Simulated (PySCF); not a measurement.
# AlB2Si2PH8O7Cl2: results and run times by method

AlB2Si2PH8O7Cl2 has 23 atoms, and is taken here as neutral and with spin multiplicity 1. An NMR calculation at the PBE0/pcSseg-1 level (337 basis functions) needed 2.1 min in PySCF, on 1 thread of an Intel Xeon 6975P-C (Granite Rapids).

Neighbour distances include: Al–Cl 2.26 Å, Si–P 2.22 to 2.24 Å, Si–O 1.58 to 1.68 Å, B–Cl 1.72 to 1.77 Å. NMR calculations, run with PySCF 2.14.0 (with in-house routines). Settings: density fitting. Hardware for each run: 1 thread of an Intel Xeon 6975P-C (Granite Rapids).
- B97-D (pcSseg-0, 175 functions): 37 s; mean H shielding 30.43 ppm, HOMO–LUMO gap 4.89 eV
- PBE0 (pcSseg-1, 337 functions; also field gradients): 2.1 min; mean H shielding 28.63 ppm, HOMO–LUMO gap 6.89 eV

No cost ratio is given, since the runs differ in settings.

Times are wall-clock times, each measured once on a shared host, where other jobs can slow it. Results belong to these settings; their convergence is not shown here.
